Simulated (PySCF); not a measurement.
# Timings for C7H7NO2: WP04, PBE0 and more

C7H7NO2 (SMILES COC(=O)c1ccncc1) has 17 atoms, and is taken here as neutral and with spin multiplicity 1. An NMR calculation at the PBE0/pcSseg-1 level (205 basis functions) finished in 22 s in PySCF, on 1 thread of an AMD EPYC 9R14 (Zen 4).

Neighbour distances: C–O 1.20 to 1.42 Å, C–N 1.33 Å, C–C 1.39 to 1.49 Å, C–H 1.09 to 1.10 Å. NMR calculations, computed with PySCF 2.14.0 (with in-house routines). Settings: pcSseg-1 (205 functions); density fitting. Hardware for each run: 1 thread of an AMD EPYC 9R14 (Zen 4).

| Method | Mean C shielding (ppm) | Mean H shielding (ppm) | HOMO–LUMO gap (eV) | Wall time | Notes |
| --- | --- | --- | --- | --- | --- |
| PBE0 | 50.4 | 24.58 | 5.91 | 22 s | continuum solvent, methanol |
| WP04 | 37.9 | 25.12 | 4.85 | 24 s | continuum solvent, chloroform |
| ωB97X-D | 49.6 | 24.73 | 9.47 | 30 s | continuum solvent, chloroform |

No ratio to PBE0 is drawn for WP04 or ωB97X-D, since the runs differ in settings.

Times are wall-clock times, each measured once on a host shared with other jobs, which makes it rough. Results belong to these settings; their convergence is not shown here.
